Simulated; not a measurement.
# The cost of calculations on GaSi2H6F

GaSi2H6F (SMILES [F][GaH-]([SiH2+])[SiH3]) has 10 atoms, and is taken here as neutral and with spin multiplicity 1. A run at the r²SCAN-D4/def2-SVP level (112 basis functions) needed 1.1 s, on 2 threads of an Intel Xeon 6975P-C (Granite Rapids). Every run below took under ten seconds.

Neighbour distances: Ga–Si 2.39 to 2.52 Å, Ga–F 1.85 Å, Ga–H 1.62 Å, Si–H 1.47 to 1.49 Å. Single points, run with an electronic-structure code. Each run used 2 threads of an Intel Xeon 6975P-C (Granite Rapids).

| Method | Basis | Energy (hartree) | HOMO–LUMO gap (eV) | Wall time | Notes |
| --- | --- | --- | --- | --- | --- |
| r²SCAN-D4 | def2-SVP (112 functions) | −2606.64691 | 2.61 | 1.1 s | no search from other starts |
| HF | STO-3G (47 functions) | −2573.54521 | – | 0.20 s |  |

No ratio is drawn from the two times, since the runs differ in settings.

The r²SCAN-D4/def2-SVP run was launched with `dft run input.yaml --threads 2 --pin off --max-ram 4350MiB --events-out events.jsonl --progress --plain --runs-dir runs`.

Each time is the wall time of a single run on a shared host, where other jobs can slow it. The times of the program are those of a development build of December 2026. Unless noted, its times include a search for a lower state from other starts. The results hold for the settings shown, and need not be converged.
